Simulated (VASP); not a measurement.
# Timings for BAsN4: PBE and HSE06

The system is a crystal of composition BAsN4. A run at the HSE06 level (6 atoms, 3×3×3 k mesh) needed 41 min in VASP, with 1 MPI rank on an AMD EPYC (Zen 5).

Cell: 6 atoms, space group I-4, edges of 4.463, 4.463 and 4.643 Å, angles of 61.3°, 61.3° and 90°, 11.31 Å³ per atom. Single point with forces and stress, run with VASP 6.6.1. Settings: plane waves to 520 eV with PAW (As, B, N); a 3×3×3 k mesh; no spin polarisation. HSE06 took 41 min with 1 MPI rank on an AMD EPYC (Zen 5). Result: gap 0.14 eV, pressure 27.9 GPa, largest force 3.439 eV/Å.

The forces show that the atoms are well away from equilibrium. The time of HSE06 includes a first step with PBE, which took 11 s.

Another cell: 6 atoms, space group I-4, edges of 4.476, 4.476 and 4.668 Å, angles of 61.3°, 61.3° and 90°, 11.46 Å³ per atom. Single point with forces and stress, computed with VASP 6.6.1. Settings: plane waves to 600 eV with PAW (As, B, N); an 8×8×8 k mesh; no spin polarisation. PBE took 1.9 min with 1 MPI rank on an AMD EPYC (Zen 5). Result: no gap, pressure 50.1 GPa, largest force 8.301 eV/Å.

The forces show that the atoms are well away from equilibrium.

Each step of the HSE06 run was launched with `mpirun -np 1 vasp_std > vasp.out`.

Times are wall-clock times, each measured once on a shared host, where other jobs can slow it. Gaps are read on the k mesh, which can miss the band edges. The results hold for the settings shown, and need not be converged.
